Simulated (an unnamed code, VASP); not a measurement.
# What HSE06 cost for MgGe24

The system is a supercell of composition MgGe24 with a charge of +2 per cell. A run at the HSE06 level (25 atoms, 1×1×1 shifted k mesh) finished in 19 s in the unnamed code, on one NVIDIA H100 GPU and 4 threads of an AMD EPYC 7R13 (Zen 3).

Cell: 25 atoms, edges of 8.026, 8.026 and 12.040 Å, angles of 60°, 21.94 Å³ per atom. Single point with forces, populations and analysis of states, run with the unnamed code. Settings: plane waves to 420 eV with PAW; a 1×1×1 shifted k mesh; no spin polarisation; symmetry off. HSE06 took 19 s on one NVIDIA H100 GPU and 4 threads of an AMD EPYC 7R13 (Zen 3). Result: largest force 0.152 eV/Å.

At one k point in this cell, the results of HSE06 may be off.

The cell is the same as above. Single point with forces, stress and fields on a grid, run with VASP 6.6.1. Settings: plane waves to 520 eV with PAW (Ge_d, Mg); a 1×1×1 shifted k mesh; no spin polarisation; symmetry off. PBEsol result: largest force 0.011 eV/Å.

A busy host probably lengthened the run of PBEsol.

The HSE06 run was launched with `dft run in.yaml --threads 4 --pin off --max-ram 38950MiB --runs-dir r --events-out ev --progress --plain --backend cuda --devices 0, --max-vram 37GiB`.

Each time is the wall time of a single run on a shared host, where other jobs can slow it. Other jobs may have used the GPU too. The times of the unnamed code are those of a development build of December 2026. The 1×1×1 mesh is coarse, and a denser one would cost more. The results hold for the settings shown, and need not be converged.
